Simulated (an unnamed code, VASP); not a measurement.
# Timings for CdBr2: PBE, G₀W₀@PBE and more

The system is a crystal of composition CdBr2. A run at the G₀W₀@PBE level (3 atoms, 6×6×4 k mesh) took 1.9 min in the unnamed code, on one NVIDIA H100 GPU and 2 threads of an AMD EPYC 7R13 (Zen 3).

Cell: 3 atoms, space group P-3m1, edges of 3.981, 3.981 and 6.276 Å, angles of 90°, 90° and 120°, 28.71 Å³ per atom. Single points, run with the unnamed code. Settings: a 6×6×4 k mesh; no spin polarisation.

| Method | Basis | Gap (eV) | Pressure (GPa) | Largest force (eV/Å) | Wall time | Hardware | Notes |
| --- | --- | --- | --- | --- | --- | --- | --- |
| PBE | PAW, 420 eV | 2.87 | 2.2 | 0.097 | 1.9 s | 4 threads, Arm Neoverse N1 | also forces, stress and fields on a grid |
| r²SCAN | PAW, 500 eV | 3.50 | 0.9 | 0.010 | 2.6 s | 4 threads, Arm Neoverse V1 | also forces and stress |
| HSE06 | PAW, 420 eV | 4.07 | 1.1 | 0.075 | 61 s | 2 threads, Intel Xeon 6975P-C (Granite Rapids) | also forces, stress and bands on a path |
| PBE0 | PAW, 420 eV | 4.75 | 1.1 | 0.082 | 1.7 min | 2 threads, Arm Neoverse V1 | also forces, stress and bands on a path |
| G₀W₀@HSE06 | PAW, 420 eV | 5.07 | – | – | 79 s | 1 × NVIDIA H100 + 2 threads, AMD EPYC 7R13 (Zen 3) | 472 empty bands; screening to 180 eV; contour deformation |
| G₀W₀@PBE | PAW, 420 eV | 4.46 | – | – | 1.9 min | 1 × NVIDIA H100 + 2 threads, AMD EPYC 7R13 (Zen 3) | 916 empty bands; screening to 260 eV; contour deformation |
| G₀W₀@PBE0 | PAW, 420 eV | 5.27 | – | – | 93 s | 1 × NVIDIA H100 + 2 threads, AMD EPYC 7R13 (Zen 3) | 472 empty bands; screening to 180 eV; contour deformation |

No ratio to PBE is drawn for the higher levels, since the runs differ in hardware and settings. From PBE to HSE06 the gap goes from 2.87 to 4.07 eV. The 5.07 eV of G₀W₀@HSE06 is a quasiparticle gap; its starting point has 4.07 eV.

Starting cell: 3 atoms, space group P-3m1, edges of 3.904, 3.904 and 6.563 Å, angles of 90°, 90° and 120°, 28.87 Å³ per atom. Relaxation of cell and atoms, run with VASP 6.6.1. Settings: plane waves to 550 eV with PAW (Br, Cd); a 6×6×4 k mesh; no spin polarisation; r²SCAN with 1 MPI rank on an Intel Xeon 6975P-C (Granite Rapids). Result: relaxed volume 31.04 Å³/atom, gap 3.51 eV.

r²SCAN includes a first relaxation with PBE.

Each step of the r²SCAN (VASP) run was launched with `mpirun -np 1 vasp_std > vasp.out`.

Each time is the wall time of a single run on a host shared with other jobs, which makes it rough. Other jobs may have used the GPU too. The times of the unnamed code are those of a development build of December 2026. Gaps are read on the k mesh, which can miss the band edges. Results belong to these settings; their convergence is not shown here.
